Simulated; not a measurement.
# CH6GaSi: results and run times by method

CH6GaSi has 9 atoms, and is taken here with a charge of +1 and with spin multiplicity 1. A run at the B2GP-PLYP/def2-mTZVP level (95 basis functions) took 1.1 s, on 4 threads of an Intel Xeon Platinum 8175M (Skylake).

Neighbour distances: Ga–Si 2.45 Å, Ga–C 1.99 Å, Si–H 1.49 Å, C–H 1.09 Å. Single points, run with an electronic-structure code. Each run used 4 threads of an Intel Xeon Platinum 8175M (Skylake).
- B97M-V (def2-TZVPD, 188 functions; unrestricted; also forces): 11 s; energy −2255.33945 hartree
- B2GP-PLYP (def2-mTZVP, 95 functions; 15 frozen orbitals; density fitting; scalar-relativistic): 1.1 s; energy −2270.63500 hartree

No ratio is drawn from the two times, since the runs differ in settings.

Another geometry was used too. Neighbour distances: Ga–Si 2.45 Å, Ga–C 1.99 Å, Si–H 1.50 Å, C–H 1.10 Å. Single point, computed with an electronic-structure code. Settings: def2-TZVPD (188 functions). PBE0 took 2.5 s on 2 threads of an Intel Xeon 6975P-C (Granite Rapids). Result: energy −2255.35544 hartree.

The B2GP-PLYP/def2-mTZVP run was launched with `dft run in.yaml --threads 4 --pin off --events-out ev --progress --plain --max-ram 10444MiB`.

Times are wall-clock times, each measured once on a shared host, where other jobs can slow it. The times of the program are those of a development build of December 2026. Unless noted, its times include a search for a lower state from other starts. The results hold for the settings shown, and need not be converged.
